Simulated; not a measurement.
# C6H15ClO3Sn at 2 levels of theory: results, times and hardware

C6H15ClO3Sn (SMILES CC[O][Sn]([Cl])([O]CC)[O]CC) has 26 atoms, and is taken here as neutral and with spin multiplicity 3, which need not be its ground state. A run at the r²SCAN50-D4/def2-SVPD level (368 basis functions) needed 7.0 s, on one NVIDIA H100 GPU and 11 threads of an AMD EPYC 7R13 (Zen 3). Every run below took under five minutes.

Neighbour distances include: Sn–Cl 2.42 Å, Sn–O 2.03 to 2.04 Å, C–O 1.49 Å, C–C 1.58 Å. The geometry need not be a minimum. Single point with forces, computed with an electronic-structure code. Settings: def2-SVPD (368 functions); unrestricted; density fitting; core potential. r²SCAN50-D4 took 7.0 s on one NVIDIA H100 GPU and 11 threads of an AMD EPYC 7R13 (Zen 3). Result: energy −1136.86707 hartree, dipole 6.99 D.

Another geometry was used too. Neighbour distances include: Sn–Cl 2.31 Å, Sn–O 1.94 to 1.95 Å, C–O 1.42 Å, C–C 1.51 Å. Single point, computed with an electronic-structure code. Settings: ANO-RCC-VTZP (582 functions); unrestricted. revPBE-D3(BJ)-ATM took 76 s on one NVIDIA H100 GPU and 11 threads of an AMD EPYC 7R13 (Zen 3). Result: energy −7101.53630 hartree.

The r²SCAN50-D4/def2-SVPD run was launched with `dft run in.yaml --threads 11 --pin off --events-out ev --progress --plain --max-ram 174080MiB --backend cuda --devices 0, --max-vram 75GiB`.

Each time is the wall time of a single run on a host shared with other jobs, which makes it rough. The times of the program are those of a development build of December 2026. Unless noted, its times include a search for a lower state from other starts. The results hold for the settings shown, and need not be converged.
